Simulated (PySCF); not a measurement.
# Timings for C5H5Cl: CAM-B3LYP and PBE0

C5H5Cl (SMILES CC=C1C=C1Cl) has 11 atoms, and is taken here as neutral and with spin multiplicity 1. A TDDFT calculation at the PBE0/def2-SVPD level (167 basis functions) needed 15 s in PySCF, on 1 thread of an Arm Neoverse V1. Every run below took under a minute.

Neighbour distances: C–Cl 1.68 Å, C–C 1.31 to 1.50 Å, C–H 1.06 to 1.09 Å. TDDFT calculation with polarisability, run with PySCF 2.14.0 (with in-house routines). Settings: def2-SVPD (167 functions); density fitting. PBE0 (6 singlets and 2 triplets) took 15 s on 1 thread of an Arm Neoverse V1. Result: lowest singlet excitation 4.17 eV, HOMO–LUMO gap 5.27 eV.

Another geometry was used too. Neighbour distances: C–Cl 1.68 Å, C–C 1.32 to 1.50 Å, C–H 1.09 to 1.10 Å. TDDFT calculation with polarisability, computed with PySCF 2.14.0 (with in-house routines). Settings: def2-SVPD (167 functions); density fitting; continuum solvent, chloroform. CAM-B3LYP (6 singlets) took 39 s on 1 thread of an Intel Xeon at 2.5 GHz. Result: lowest singlet excitation 4.46 eV, HOMO–LUMO gap 7.70 eV.

Each time is the wall time of a single run on a shared host, where other jobs can slow it. The results hold for the settings shown, and need not be converged.
